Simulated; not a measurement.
# TiGe63 at 2 levels of theory: results, times and hardware

The system is a supercell of composition TiGe63 with a charge of +1 per cell. A run at the HSE06 level (64 atoms, 1×1×1 shifted k mesh) finished in 1.8 min, on one NVIDIA GB200 GPU and 8 threads of an Arm Neoverse V2. Every run below took under five minutes.

Cell: 64 atoms, edges of 11.351 Å, angles of 90°, 22.85 Å³ per atom. Single point with forces, populations and analysis of states, computed with an electronic-structure code. Settings: plane waves to 420 eV with PAW; a 1×1×1 shifted k mesh; spin-polarised; symmetry off. HSE06 took 1.8 min on one NVIDIA GB200 GPU and 8 threads of an Arm Neoverse V2. Result: largest force 0.334 eV/Å.

At one k point in this cell, the results of HSE06 may be off.

Starting cell: 64 atoms, edges of 11.351 Å, angles of 90°, 22.85 Å³ per atom. Its atoms' positions may differ from those above. Relaxation of the atoms, run with an electronic-structure code. Further output: populations. Settings: plane waves to 420 eV with PAW; a 1×1×1 shifted k mesh; spin-polarised; symmetry off. PBEsol took 21 s on one NVIDIA GB200 GPU and 8 threads of an Arm Neoverse V2. Result: gap 0.04 eV, net moment 0.76 μB.

The HSE06 run was launched with `dft run in.yaml --threads 8 --pin off --max-ram 118750MiB --runs-dir r --events-out ev --progress --plain --backend cuda --devices 0, --max-vram 170GiB`.

Each time is the wall time of a single run on a host shared with other jobs, which makes it rough. Other jobs may have used the GPU too. The program was a development build of December 2026, and later builds may differ in speed. With spin, its times can include a search for a lower state. Gaps lie between the cell's highest filled and lowest empty level on the k mesh. The results hold for the settings shown, and need not be converged.
